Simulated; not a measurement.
# What LDA and CCSD(T) cost for GeN3H6Cl

GeN3H6Cl (SMILES [NH2][Ge]([NH2])([NH2])[Cl]) has 11 atoms, and is taken here as neutral and with spin multiplicity 1. A run at the CCSD(T)/def2-TZVPP level (267 basis functions) took 3.9 min, on 4 threads of an Intel Xeon Platinum 8375C (Ice Lake). Every run below took under five minutes.

Neighbour distances: Ge–Cl 2.15 Å, Ge–N 1.82 Å, N–H 1.01 Å. Single points, computed with an electronic-structure code. Each one ran with 4 threads of an Intel Xeon Platinum 8375C (Ice Lake).

| Method | Basis | Energy (hartree) | Correlation energy (hartree) | HOMO–LUMO gap (eV) | Dipole (D) | Wall time | Notes |
| --- | --- | --- | --- | --- | --- | --- | --- |
| LDA | def2-TZVPP (267 functions) | −2699.25129 | – | 5.40 | – | 1.9 s |  |
| revPBE-D4 | def2-TZVPP (267 functions) | −2704.98571 | – | 5.41 | – | 2.3 s |  |
| B97M-V | def2-TZVPP (267 functions) | −2704.72659 | – | 6.01 | – | 6.5 s |  |
| r²SCAN-D4 | def2-TZVPP (267 functions) | −2705.13608 | – | 6.27 | 4.12 | 4.0 s | also forces |
| HSE06-D4 | def2-TZVPP (267 functions) | −2704.65151 | – | 6.99 | – | 3.7 s |  |
| PBE0-D4 | def2-TZVPP (267 functions) | −2704.66756 | – | 7.77 | – | 3.6 s |  |
| ωB97X-V | def2-TZVPP (267 functions) | −2704.95442 | – | 12.18 | – | 7.5 s |  |
| B2PLYP | def2-TZVPP (267 functions) | −2704.63795 | – | – | – | 7.0 s | 17 frozen orbitals |
| MP2 | def2-QZVPP (510 functions) | −2703.38538 | −1.41659 | – | – | 26 s | 17 frozen orbitals |
| RPA@PBE | def2-TZVPP (267 functions) | −2703.54042 | −1.70480 | – | – | 6.5 s | 17 frozen orbitals |
| CCSD(T) | def2-TZVPP (267 functions) | −2703.06878 | −1.16305 | – | – | 3.9 min | 17 frozen orbitals |

At the same numerical settings on the same kind of machine, B2PLYP/def2-TZVPP took about 3.8 times as long as LDA/def2-TZVPP, RPA@PBE/def2-TZVPP about 3.5 times and CCSD(T)/def2-TZVPP about 130 times. No ratio to LDA/def2-TZVPP is drawn for r²SCAN-D4/def2-TZVPP or MP2/def2-QZVPP, since the runs differ in settings.

The CCSD(T)/def2-TZVPP run was launched with `dft run in.yaml --threads 4 --pin off --events-out ev --progress --plain --max-ram 11315MiB`.

Times are wall-clock times, each measured once on a shared host, where other jobs can slow it. The times of the program are those of a development build of December 2026. Unless noted, its times include a search for a lower state from other starts. Results belong to these settings; their convergence is not shown here.
